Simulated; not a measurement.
# Ga16P15Se at 3 levels of theory: results, times and hardware

The system is a supercell of composition Ga16P15Se with a charge of +1 per cell. A run at the HSE06 level (32 atoms, 1×1×1 shifted k mesh) took 9.3 s, on one NVIDIA H100 GPU and 2 threads of an AMD EPYC 7R13 (Zen 3), building on an earlier run. Every run below took under ten seconds.

Cell: 32 atoms, edges of 9.442 Å, angles of 109.5°, 20.25 Å³ per atom. Single points with forces, run with an electronic-structure code. Settings: a 1×1×1 shifted k mesh; no spin polarisation. Each one ran with one NVIDIA H100 GPU and 2 threads of an AMD EPYC 7R13 (Zen 3).
- PBE (plane waves to 550 eV with PAW (an earlier set)): 2.2 s; gap 2.44 eV, largest force 0.017 eV/Å
- r²SCAN (plane waves to 500 eV with PAW (an earlier set)): 2.8 s; gap 2.82 eV, largest force 0.023 eV/Å
- HSE06 (plane waves to 420 eV with PAW (an earlier set); started from an earlier run; also populations and analysis of states): 9.3 s; largest force 0.045 eV/Å

No ratio to PBE is drawn for r²SCAN or HSE06, since the runs differ in settings. At one k point in this cell, the results of HSE06 may be off.

Times are wall-clock times, each measured once on a host shared with other jobs, which makes it rough. Other jobs may have used the GPU too. The times of the program are those of a development build of December 2026. Gaps lie between the cell's highest filled and lowest empty level on the k mesh. The 1×1×1 mesh is coarse, and a denser one would cost more. Results belong to these settings; their convergence is not shown here.
